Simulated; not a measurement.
# Timings for C2H7FSSi: LDA, CCSD(T) and more

C2H7FSSi (SMILES C[SiH](S)CF) has 12 atoms, and is taken here as neutral and with spin multiplicity 1. A run at the CCSD(T)/def2-TZVPP level (275 basis functions) finished in 3.9 min, on 4 threads of an Arm Neoverse V2.

Neighbour distances include: Si–S 2.14 Å, Si–C 1.86 to 1.89 Å, C–F 1.39 Å, S–H 1.34 Å. Single points, run with an electronic-structure code. Each run used 4 threads of an Arm Neoverse V2.

| Method | Basis | Energy (hartree) | Correlation energy (hartree) | HOMO–LUMO gap (eV) | Dipole (D) | Wall time | Notes |
| --- | --- | --- | --- | --- | --- | --- | --- |
| LDA | def2-TZVPP (275 functions) | −864.15025 | – | 5.53 | – | 1.4 s |  |
| BLYP-D4 | def2-TZVPP (275 functions) | −868.04183 | – | 5.53 | – | 2.3 s |  |
| B97M-V | def2-TZVPP (275 functions) | −867.87746 | – | 6.20 | – | 11 s |  |
| r²SCAN-D4 | def2-TZVPP (275 functions) | −867.94450 | – | 6.34 | 1.33 | 6.0 s | also forces |
| HSE06-D4 | def2-TZVPP (275 functions) | −867.61591 | – | 7.00 | – | 3.9 s |  |
| PBE0-D4 | def2-TZVPP (275 functions) | −867.63961 | – | 7.78 | – | 3.8 s |  |
| r²SCANh-D4 | def2-TZVPP (275 functions) | −867.93318 | – | 7.11 | – | 6.5 s |  |
| PBE-QIDH | def2-TZVPP (275 functions) | −867.43883 | – | – | – | 6.0 s | 13 frozen orbitals |
| MP2 | def2-QZVPP (521 functions) | −866.84923 | −0.97206 | – | – | 35 s | 13 frozen orbitals |
| RPA@PBE | def2-TZVPP (275 functions) | −867.29028 | −1.50357 | – | – | 7.0 s | 13 frozen orbitals |
| CCSD(T) | def2-TZVPP (275 functions) | −866.84066 | −0.99189 | – | – | 3.9 min | 13 frozen orbitals |

With matching settings and hardware, PBE-QIDH/def2-TZVPP took about 4.3 times as long as LDA/def2-TZVPP, RPA@PBE/def2-TZVPP about 5.0 times and CCSD(T)/def2-TZVPP about 160 times. No ratio to LDA/def2-TZVPP is drawn for r²SCAN-D4/def2-TZVPP or MP2/def2-QZVPP, since the runs differ in settings.

The CCSD(T)/def2-TZVPP run was launched with `dft run in.yaml --threads 4 --pin off --events-out ev --progress --plain --max-ram 10444MiB`.

Each time is the wall time of a single run on a host shared with other jobs, which makes it rough. The program was a development build of December 2026, and later builds may differ in speed. Unless noted, its times include a search for a lower state from other starts. The results hold for the settings shown, and need not be converged.
